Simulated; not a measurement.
# The cost of calculations on C6H16OSn

C6H16OSn has 24 atoms, and is taken here as neutral and with spin multiplicity 3, which need not be its ground state. A run at the PBE0-D4/def2-TZVP level (363 basis functions) took 9.5 s, on one NVIDIA H100 GPU and 2 threads of an AMD EPYC 7R13 (Zen 3). Every run below took under ten seconds.

Neighbour distances include: Sn–O 2.01 Å, Sn–C 2.15 to 2.16 Å, C–O 1.41 Å, C–C 1.52 to 1.53 Å. Single points, computed with an electronic-structure code. Settings: def2-TZVP (363 functions); unrestricted; no search from other starts; core potential. Hardware for each run: one NVIDIA H100 GPU and 2 threads of an AMD EPYC 7R13 (Zen 3).
- PBE-D4 (started from an earlier run): 8.5 s; energy −527.33221 hartree
- r²SCAN-D4 (started from an earlier run): 8.5 s; energy −527.62901 hartree
- PBE0-D4: 9.5 s; energy −527.36536 hartree

No ratio to PBE-D4 is drawn for r²SCAN-D4 or PBE0-D4, because of different settings or a start from an earlier run.

The PBE0-D4 run was launched with `dft run in.yaml --threads 2 --pin off --events-out ev --progress --plain --max-ram 32768MiB --backend cuda --devices 0, --max-vram 18GiB`.

Each time is the wall time of a single run on a shared host, where other jobs can slow it. Other jobs may have used the GPU too. The program was a development build of December 2026, and later builds may differ in speed. Results belong to these settings; their convergence is not shown here.
